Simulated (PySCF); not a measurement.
# C6H7N: results and run times by method

C6H7N (SMILES C=CC=C(C)C#N) has 14 atoms, and is taken here as neutral and with spin multiplicity 1. An NMR calculation at the PBE0/pcSseg-1 level (154 basis functions) took 14 s in PySCF, on 1 thread of an Arm Neoverse V1. Every run below took under a minute.

Neighbour distances: C–N 1.15 Å, C–C 1.33 to 1.50 Å, C–H 1.08 to 1.09 Å. NMR calculations, run with PySCF 2.14.0 (with in-house routines). Settings: density fitting. Each run used 1 thread of an Arm Neoverse V1.

| Method | Basis | Mean C shielding (ppm) | Mean H shielding (ppm) | HOMO–LUMO gap (eV) | Wall time |
| --- | --- | --- | --- | --- | --- |
| OPBE | def2-SVP (133 functions) | 90.3 | 27.42 | 3.48 | 18 s |
| PBE0 | pcSseg-1 (154 functions) | 71.6 | 27.15 | 5.25 | 14 s |

No ratio is drawn from the two times, since the runs differ in settings.

Times are wall-clock times, each measured once on a host shared with other jobs, which makes it rough. Results belong to these settings; their convergence is not shown here.
